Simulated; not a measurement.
# The cost of calculations on C5H7B

C5H7B (SMILES BC#CCC=C) has 13 atoms, and is taken here as neutral and with spin multiplicity 1. A run at the CCSD(T)/def2-SVP level (119 basis functions) finished in 7.2 s, on 2 threads of an Intel Xeon 6975P-C (Granite Rapids). Every run below took under ten seconds.

Neighbour distances: C–C 1.23 to 1.51 Å, B–C 1.50 Å, C–H 1.09 to 1.11 Å, B–H 1.21 Å. Single points, computed with an electronic-structure code. Each run used 2 threads of an Intel Xeon 6975P-C (Granite Rapids).

| Method | Basis | Energy (hartree) | Correlation energy (hartree) | Wall time | Notes |
| --- | --- | --- | --- | --- | --- |
| MP2 | def2-TZVPP (284 functions) | −218.97655 | −0.88597 | 6.6 s | 6 frozen orbitals |
| CCSD(T) | def2-SVP (119 functions) | −218.67100 | −0.82076 | 7.2 s | 6 frozen orbitals |

No ratio is drawn from the two times, since the runs differ in settings.

Another geometry was used too. Neighbour distances: C–C 1.21 to 1.50 Å, B–C 1.49 Å, C–H 1.08 to 1.10 Å, B–H 1.17 Å. Single point, computed with an electronic-structure code. Settings: def2-SVP (119 functions); no search from other starts. r²SCAN-D4 took 1.1 s on 2 threads of an Intel Xeon 6975P-C (Granite Rapids). Result: energy −219.18207 hartree, HOMO–LUMO gap 3.87 eV.

The CCSD(T)/def2-SVP run was launched with `dft run input.yaml --threads 2 --pin off --max-ram 5220MiB --events-out events.jsonl --progress --plain --runs-dir runs`.

Each time is the wall time of a single run on a host shared with other jobs, which makes it rough. The program was a development build of December 2026, and later builds may differ in speed. Unless noted, its times include a search for a lower state from other starts. The results hold for the settings shown, and need not be converged.
